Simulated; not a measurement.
# The cost of calculations on Ag36B

The system is a supercell of composition Ag36B. A run at the r²SCAN level (37 atoms, 2×2×2 k mesh) took 9.5 s, on one NVIDIA H100 GPU and 2 threads of an AMD EPYC 7R13 (Zen 3). Every run below took under ten seconds.

Cell: 37 atoms, edges of 8.801, 8.801 and 11.734 Å, angles of 60°, 17.37 Å³ per atom. Single points with forces, run with an electronic-structure code. Settings: a 2×2×2 k mesh; no spin polarisation. Each one ran with one NVIDIA H100 GPU and 2 threads of an AMD EPYC 7R13 (Zen 3).
- LDA (plane waves to 420 eV with PAW (an earlier set)): 7.4 s; no gap, largest force 0.041 eV/Å
- PBEsol (plane waves to 420 eV with PAW (an earlier set)): 7.1 s; no gap, largest force 0.020 eV/Å
- r²SCAN (plane waves to 500 eV with PAW (an earlier set)): 9.5 s; no gap, largest force 0.111 eV/Å

No ratio to LDA is drawn for r²SCAN, since the runs differ in settings.

Times are wall-clock times, each measured once on a host shared with other jobs, which makes it rough. Other jobs may have used the GPU too. The times of the program are those of a development build of December 2026. The results hold for the settings shown, and need not be converged.
